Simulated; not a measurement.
# What PBE and HSE06 cost for Zr27O54

The system is a slab of composition Zr27O54. A run at the HSE06-D3(BJ) level (81 atoms, 1×1×1 k mesh) finished in 9.9 s, on one NVIDIA H100 GPU and 4 threads of an AMD EPYC 7R13 (Zen 3). Every run below took under a minute.

Cell: 81 atoms, edges of 10.798, 10.798 and 22.847 Å, angles of 90°, 90° and 60°. Single points, run with an electronic-structure code. Settings: a 1×1×1 k mesh; no spin polarisation. Each run used one NVIDIA H100 GPU and 4 threads of an AMD EPYC 7R13 (Zen 3).
- PBE (plane waves to 420 eV with PAW; also forces): 2.1 s; gap 3.77 eV, largest force 0.608 eV/Å
- RPBE (plane waves to 420 eV with PAW; also forces): 2.3 s; gap 3.81 eV, largest force 0.809 eV/Å
- r²SCAN (plane waves to 500 eV with PAW; also forces): 3.5 s; gap 4.28 eV, largest force 0.490 eV/Å
- HSE06-D3(BJ) (plane waves to 420 eV with PAW): 9.9 s; gap 5.38 eV

No ratio to PBE is drawn for r²SCAN or HSE06-D3(BJ), since the runs differ in settings. The gap is 1.61 eV wider with HSE06-D3(BJ) than with PBE.

Times are wall-clock times, each measured once on a host shared with other jobs, which makes it rough. Other jobs may have used the GPU too. The program was a development build of December 2026, and later builds may differ in speed. Gaps lie between the cell's highest filled and lowest empty level on the k mesh. Results belong to these settings; their convergence is not shown here.
